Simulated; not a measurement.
# The cost of calculations on C2H6SSi

C2H6SSi (SMILES [SiH3]CC=S) has 10 atoms, and is taken here as neutral and with spin multiplicity 1. A run at the CCSD(T)/def2-TZVPP level (230 basis functions) took 1.9 min, on 2 threads of an Arm Neoverse V1. Every run below took under five minutes.

Neighbour distances include: C–S 1.61 Å, Si–C 1.90 Å, C–C 1.47 Å, Si–H 1.48 to 1.49 Å. Single points, run with an electronic-structure code. Each run used 2 threads of an Arm Neoverse V1.

| Method | Basis | Energy (hartree) | Correlation energy (hartree) | HOMO–LUMO gap (eV) | Dipole (D) | Wall time | Notes |
| --- | --- | --- | --- | --- | --- | --- | --- |
| LDA | def2-TZVPP (230 functions) | −764.23509 | – | 2.11 | – | 2.0 s |  |
| BLYP-D4 | def2-TZVPP (230 functions) | −767.50010 | – | 2.20 | – | 3.3 s |  |
| B97M-V | def2-TZVPP (230 functions) | −767.35770 | – | 2.67 | – | 15 s |  |
| r²SCAN-D4 | def2-TZVPP (230 functions) | −767.42743 | – | 2.52 | 2.69 | 8.0 s | also forces |
| BHLYP-D4 | def2-TZVPP (230 functions) | −767.48625 | – | 6.48 | – | 4.8 s |  |
| HSE06-D4 | def2-TZVPP (230 functions) | −767.15516 | – | 3.54 | – | 5.5 s |  |
| PBE0-D4 | def2-TZVPP (230 functions) | −767.17457 | – | 4.32 | – | 4.8 s |  |
| B2PLYP | def2-TZVPP (230 functions) | −767.20697 | – | – | – | 9.0 s | 12 frozen orbitals |
| MP2 | def2-QZVPP (434 functions) | −766.42093 | −0.67813 | – | – | 34 s | 12 frozen orbitals |
| RPA@PBE | def2-TZVPP (230 functions) | −766.77262 | −1.10515 | – | – | 7.5 s | 12 frozen orbitals |
| CCSD(T) | def2-TZVPP (230 functions) | −766.43462 | −0.71579 | – | – | 1.9 min | 12 frozen orbitals |

On like hardware and at like settings, B2PLYP/def2-TZVPP took about 4.5 times as long as LDA/def2-TZVPP, RPA@PBE/def2-TZVPP about 3.7 times and CCSD(T)/def2-TZVPP about 58 times. No ratio to LDA/def2-TZVPP is drawn for r²SCAN-D4/def2-TZVPP or MP2/def2-QZVPP, since the runs differ in settings.

The CCSD(T)/def2-TZVPP run was launched with `dft run in.yaml --threads 2 --pin off --events-out ev --progress --plain --max-ram 4352MiB`.

Times are wall-clock times, each measured once on a host shared with other jobs, which makes it rough. The program was a development build of December 2026, and later builds may differ in speed. Unless noted, its times include a search for a lower state from other starts. The results hold for the settings shown, and need not be converged.
